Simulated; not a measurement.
# The cost of calculations on C6H2I2OS

C6H2I2OS (SMILES Ic1cc2c(I)occ2s1) has 12 atoms, and is taken here as neutral and with spin multiplicity 1. A run at the r²SCAN-D4/def2-SVP level (178 basis functions) needed 2.4 s, on 8 threads of an Arm Neoverse V2. Every run below took under ten seconds.

Neighbour distances include: C–I 2.07 to 2.09 Å, C–S 1.73 to 1.76 Å, C–O 1.34 to 1.35 Å, C–C 1.35 to 1.44 Å. Single points, run with an electronic-structure code. Each one ran with 8 threads of an Arm Neoverse V2.
- r²SCAN-D4 (def2-SVP, 178 functions; no search from other starts; core potential): 2.4 s; energy −1298.30097 hartree, HOMO–LUMO gap 3.37 eV
- HF (STO-3G, 100 functions): 0.81 s; energy −14393.97713 hartree

No ratio is drawn from the two times, since the runs differ in settings.

The r²SCAN-D4/def2-SVP run was launched with `dft run input.yaml --threads 8 --pin off --max-ram 13920MiB --events-out events.jsonl --progress --plain --runs-dir runs`.

Times are wall-clock times, each measured once on a shared host, where other jobs can slow it. The times of the program are those of a development build of December 2026. Unless noted, its times include a search for a lower state from other starts. Results belong to these settings; their convergence is not shown here.
